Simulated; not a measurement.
# Timings for CH2ClFMg: PBE, CCSD(T) and more

CH2ClFMg has 6 atoms, and is taken here as neutral and with spin multiplicity 1. A run at the CCSD(T)/def2-TZVPP level (164 basis functions) needed 57 s, on 2 threads of an Arm Neoverse V2. Every run below took under a minute.

Neighbour distances include: Mg–Cl 2.18 Å, Mg–F 2.06 Å, Mg–C 2.04 Å, C–F 1.52 Å. Single points, computed with an electronic-structure code. Settings: def2-TZVPP (164 functions). Each one ran with 2 threads of an Arm Neoverse V2.
- PBE-D4: 1.8 s; energy −799.09732 hartree
- r²SCAN-D4: 4.2 s; energy −799.43719 hartree
- B3LYP-D4: 2.5 s; energy −799.60271 hartree
- PBE0-D4: 2.4 s; energy −799.15641 hartree, HOMO–LUMO gap 6.49 eV
- ωB97M-V: 8.5 s; energy −799.48035 hartree
- CCSD(T) (8 frozen orbitals): 57 s; energy −798.57384 hartree, correlation energy −0.86650 hartree

With matching settings and hardware, r²SCAN-D4 took about 2.4 times as long as PBE-D4, ωB97M-V about 4.8 times and CCSD(T) about 32 times.

The CCSD(T) run was launched with `dft run in.yaml --threads 2 --pin off --events-out ev --progress --plain --max-ram 4352MiB`.

Times are wall-clock times, each measured once on a shared host, where other jobs can slow it. The program was a development build of December 2026, and later builds may differ in speed. Unless noted, its times include a search for a lower state from other starts. The results hold for the settings shown, and need not be converged.
